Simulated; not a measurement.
# Na3BGeH2 at 2 levels of theory: results, times and hardware

The system is a crystal of composition Na3BGeH2. A run at the r²SCAN level (7 atoms, 6×6×10 k mesh) took 36 s, on 1 thread of an Intel Xeon at 2.7 GHz. Every run below took under five minutes.

Cell: 7 atoms, space group P-62m, edges of 6.986, 6.986 and 3.727 Å, angles of 90°, 90° and 120°, 22.50 Å³ per atom. Single points with forces and stress, computed with an electronic-structure code. Settings: a 6×6×10 k mesh; no spin polarisation. Each one ran with 1 thread of an Intel Xeon at 2.7 GHz.
- PBE (plane waves to 420 eV with PAW; also bands on a path, DOS, Bader charges and populations): 2.8 min; no gap, pressure 0.0 GPa, largest force 0.005 eV/Å
- r²SCAN (plane waves to 500 eV with PAW): 36 s; no gap, pressure −0.6 GPa, largest force 0.001 eV/Å

No cost ratio is given, since the runs differ in settings.

The r²SCAN run was launched with `dft run input.yaml --threads 1 --pin off --max-ram 2560MiB --backend cpu --events-out ev --progress --plain --runs-dir out`.

Each time is the wall time of a single run on a shared host, where other jobs can slow it. The program was a development build of December 2026, and later builds may differ in speed. Results belong to these settings; their convergence is not shown here.
